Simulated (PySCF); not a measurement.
# The cost of calculations on CH6AsNSi

CH6AsNSi (SMILES [H]N=C[SiH2][AsH2]) has 10 atoms, and is taken here as neutral and with spin multiplicity 1. An NMR calculation at the B3LYP/pcSseg-2 level (262 basis functions) finished in 34 s in PySCF, on 1 thread of an Arm Neoverse V2. Every run below took under a minute.

Neighbour distances include: Si–As 2.36 Å, Si–C 1.90 Å, C–N 1.27 Å, As–H 1.52 to 1.53 Å. NMR calculations, computed with PySCF 2.14.0 (with in-house routines). Settings: pcSseg-2 (262 functions); density fitting.

| Method | Mean C shielding (ppm) | Mean H shielding (ppm) | HOMO–LUMO gap (eV) | Wall time | Hardware |
| --- | --- | --- | --- | --- | --- |
| LDA | −29.5 | 24.62 | 3.77 | 31 s | 1 thread, Arm Neoverse V2 |
| PBE | −20.2 | 25.22 | 3.93 | 37 s | 1 thread, Arm Neoverse V2 |
| B3LYP | −21.1 | 25.58 | 5.88 | 34 s | 1 thread, Arm Neoverse V2 |
| PBE0 | −15.9 | 25.36 | 6.32 | 28 s | 1 thread, AMD EPYC 7R43 (Zen 3) |

On like hardware and at like settings, B3LYP took about as long as PBE. No ratio to PBE is drawn for PBE0, since the runs differ in hardware.

Each time is the wall time of a single run on a host shared with other jobs, which makes it rough. Results belong to these settings; their convergence is not shown here.
